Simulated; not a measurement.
The cost of calculations on Al3H7O8

Al3H7O8 has 18 atoms, and is taken here as neutral and with spin multiplicity 1. A run at the RPA@PBE/def2-SVP level (201 basis functions) finished in 4.7 s, on 4 threads of an Intel Xeon at 2.8 GHz, building on an earlier run. Every run below took under a minute.

Neighbour distances: Al–Al 2.74 to 2.76 Å, Al–O 1.71 to 1.93 Å, O–H 0.97 to 0.99 Å. Single points, computed with an electronic-structure code. Settings: no search from other starts. Hardware for each run: 4 threads of an Intel Xeon at 2.8 GHz.

Method     Basis                      Energy (hartree)  Correlation energy (hartree)  HOMO–LUMO gap (eV)  Dipole (D)  Wall time  Notes
PBE-D4     def2-SVP (201 functions)   −1332.20278       –                             4.56                –           2.5 s      started from an earlier run
r²SCAN-D4  def2-TZVP (401 functions)  −1333.90454       –                             5.53                3.89        12 s       started from an earlier run; also forces
HF         6-31G (125 functions)      −1329.08525       –                             14.46               –           1.1 s
B3LYP-D4   6-31G (125 functions)      −1333.71820       –                             6.18                –           2.6 s
HSE06-D4   def2-TZVP (401 functions)  −1333.23346       –                             6.39                –           14 s       started from an earlier run
PBE0-D4    def2-SVP (201 functions)   −1332.27616       –                             7.20                –           3.6 s      started from an earlier run
MP2        def2-SVP (201 functions)   −1330.38000       −1.69093                      –                   –           3.3 s      23 frozen orbitals; started from an earlier run
RPA@PBE    def2-SVP (201 functions)   −1331.08832       −2.50480                      –                   –           4.7 s      23 frozen orbitals; started from an earlier run

At the same numerical settings on the same kind of machine, B3LYP-D4/6-31G took about 2.4 times as long as HF/6-31G. No ratio to HF/6-31G is drawn for the other higher levels, since the runs differ in settings.

The RPA@PBE/def2-SVP run was launched with:
    dft run in.yaml --threads 4 --pin off --events-out ev --progress --plain --max-ram 6963MiB

Each time is the wall time of a single run on a host shared with other jobs, which makes it rough. The program was a development build of December 2026, and later builds may differ in speed. Results belong to these settings; their convergence is not shown here.
